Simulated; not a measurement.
# What LDA and B3LYP cost for GaNH5O

GaNH5O has 8 atoms, and is taken here as neutral and with spin multiplicity 2. A geometry optimisation at the B3LYP-D4/def2-SVP level (85 basis functions) finished in 16 s, on 2 threads of an Arm Neoverse V1. Every run below took under a minute.

Neighbour distances at the start include: Ga–O 1.81 Å, Ga–N 2.00 Å, Ga–H 1.56 to 1.59 Å, O–H 0.96 Å. Geometry optimisation, run with an electronic-structure code. Settings: def2-SVP (85 functions); unrestricted. B3LYP-D4 took 16 s on 2 threads of an Arm Neoverse V1. Result: energy −2057.50650 hartree, dipole 4.16 D.

Neighbour distances at the start include: Ga–O 1.82 Å, Ga–N 1.84 Å, Ga–H 1.57 to 1.59 Å, O–H 0.98 Å. Geometry optimisation, run with an electronic-structure code. Settings: def2-SVP (85 functions); unrestricted. LDA took 14 s on 2 threads of an Arm Neoverse V2. Result: energy −2053.39656 hartree, dipole 1.41 D.

The B3LYP-D4 run was launched with `dft run input.yaml --threads 2 --pin off --max-ram 3072MiB --backend cpu --events-out ev --progress --plain --runs-dir out`.

Times are wall-clock times, each measured once on a shared host, where other jobs can slow it. The program was a development build of December 2026, and later builds may differ in speed. Unless noted, its times include a search for a lower state from other starts. Results belong to these settings; their convergence is not shown here.
